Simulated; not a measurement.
# Timings for C2HFIn: HF and r²SCAN

C2HFIn (SMILES FC#[C][InH+]) has 5 atoms, and is taken here with a charge of +1 and with spin multiplicity 1. A run at the r²SCAN-D4/def2-SVP level (73 basis functions) needed 3.3 s, on 1 thread of an AMD EPYC (Zen 3). Every run below took under ten seconds.

Neighbour distances: In–C 2.11 Å, C–F 1.25 Å, C–C 1.21 Å, In–H 1.74 Å. Single points, run with an electronic-structure code. Hardware for each run: 1 thread of an AMD EPYC (Zen 3).
- r²SCAN-D4 (def2-SVP, 73 functions; no search from other starts; core potential): 3.3 s; energy −366.23525 hartree, HOMO–LUMO gap 4.20 eV
- HF (STO-3G, 43 functions): 1.3 s; energy −5856.05132 hartree

No ratio is drawn from the two times, since the runs differ in settings.

The r²SCAN-D4/def2-SVP run was launched with `dft run input.yaml --threads 1 --pin off --max-ram 2610MiB --events-out events.jsonl --progress --plain --runs-dir runs`.

Each time is the wall time of a single run on a shared host, where other jobs can slow it. The times of the program are those of a development build of December 2026. Unless noted, its times include a search for a lower state from other starts. The results hold for the settings shown, and need not be converged.
